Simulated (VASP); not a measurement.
# The cost of calculations on SrAuCl3

The system is a crystal of composition SrAuCl3. A run at the r²SCAN level (10 atoms, 6×6×6 k mesh) needed 11 min in VASP, with 1 MPI rank on an Intel Xeon (Emerald Rapids).

Cell: 10 atoms, space group Fm-3m, edges of 7.207 Å, angles of 60°, 26.47 Å³ per atom. Single points with forces and stress, run with VASP 6.6.1. Settings: no spin polarisation.

| Method | Basis | k mesh | Gap (eV) | Pressure (GPa) | Largest force (eV/Å) | Wall time | Hardware |
| --- | --- | --- | --- | --- | --- | --- | --- |
| LDA | PAW (Au, Cl, Sr_sv), 500 eV | 4×4×4 | none | −0.8 | 1.159 | 1.8 min | 1 MPI rank, AMD EPYC (Zen 5) |
| r²SCAN | PAW (Au, Cl, Sr_sv), 550 eV | 6×6×6 | none | 3.0 | 1.396 | 11 min | 1 MPI rank, Intel Xeon (Emerald Rapids) |

No cost ratio is given, since the runs differ in hardware and settings. The forces show that the atoms are well away from equilibrium. The time of r²SCAN includes a first step with PBE, which took 3.4 min.

Each step of the r²SCAN run was launched with `mpirun -np 1 vasp_std > vasp.out`.

Each time is the wall time of a single run on a shared host, where other jobs can slow it. The results hold for the settings shown, and need not be converged.
